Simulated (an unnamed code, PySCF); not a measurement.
# What PBE cost for C6H4

C6H4 (SMILES C#CC=CC#C) has 10 atoms, and is taken here as neutral and with spin multiplicity 3, which need not be its ground state.

Neighbour distances: C–C 1.20 to 1.41 Å, C–H 1.05 to 1.08 Å. Single points, computed with PySCF 2.14.0. Settings: cc-pVDZ (104 functions); unrestricted. Each run used 1 thread of an Arm Neoverse V2.

| Method | Energy (hartree) | Dipole (D) | Wall time |
| --- | --- | --- | --- |
| PBE | −230.48306 | 0.24 | 68 s |
| revPBE | −230.73229 | 0.23 | 68 s |
| M06-L | −230.76055 | 0.18 | 2.8 min |
| r²SCAN | −230.65259 | 0.18 | 2.8 min |
| B3LYP | −230.78894 | 0.22 | 74 s |
| M06-2X | −230.68348 | 0.16 | 2.8 min |
| PBE0 | −230.50161 | 0.21 | 74 s |

With matching settings and hardware, r²SCAN took about 2.5 times as long as PBE, and PBE0 about 1.1 times.

Another geometry was used too. Neighbour distances: C–C 1.20 to 1.41 Å, C–H 1.06 to 1.09 Å. Single points, computed with the unnamed code. Settings: unrestricted. Hardware for each run: 4 threads of an AMD EPYC 9R45 (Zen 5).

| Method | Basis | Energy (hartree) | Dipole (D) | Notes |
| --- | --- | --- | --- | --- |
| B97 | cc-pVTZ-DK (236 functions) | −230.86626 | 0.19 | also forces |
| B2PLYP | pcseg-2 (236 functions) | −230.64719 | – | 6 frozen orbitals |

The B2PLYP/pcseg-2 run was launched with `dft run in.yaml --threads 4 --pin off --events-out ev --progress --plain --max-ram 10444MiB`.

Each time is the wall time of a single run on a host shared with other jobs, which makes it rough. The unnamed code was a development build of December 2026. The results hold for the settings shown, and need not be converged.
